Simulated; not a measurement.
# What HF and r²SCAN cost for C4H4BF3

C4H4BF3 (SMILES BC(C#C)C(F)(F)F) has 12 atoms, and is taken here as neutral and with spin multiplicity 1. A run at the r²SCAN-D4/def2-SVP level (132 basis functions) took 6.3 s, on 2 threads of an AMD EPYC (Zen 3).

Neighbour distances include: C–F 1.34 to 1.35 Å, C–C 1.20 to 1.52 Å, B–C 1.59 Å, C–H 1.05 to 1.10 Å. Single points, computed with an electronic-structure code. Each one ran with 2 threads of an AMD EPYC (Zen 3).

| Method | Basis | Energy (hartree) | HOMO–LUMO gap (eV) | Wall time | Notes |
| --- | --- | --- | --- | --- | --- |
| r²SCAN-D4 | def2-SVP (132 functions) | −478.52186 | 4.48 | 6.3 s | no search from other starts |
| HF | STO-3G (44 functions) | −470.34364 | – | 1.0 s |  |

No cost ratio is given, since the runs differ in settings.

The r²SCAN-D4/def2-SVP run was launched with `dft run input.yaml --threads 2 --pin off --max-ram 5220MiB --events-out events.jsonl --progress --plain --runs-dir runs`.

Times are wall-clock times, each measured once on a host shared with other jobs, which makes it rough. The program was a development build of December 2026, and later builds may differ in speed. Unless noted, its times include a search for a lower state from other starts. The results hold for the settings shown, and need not be converged.
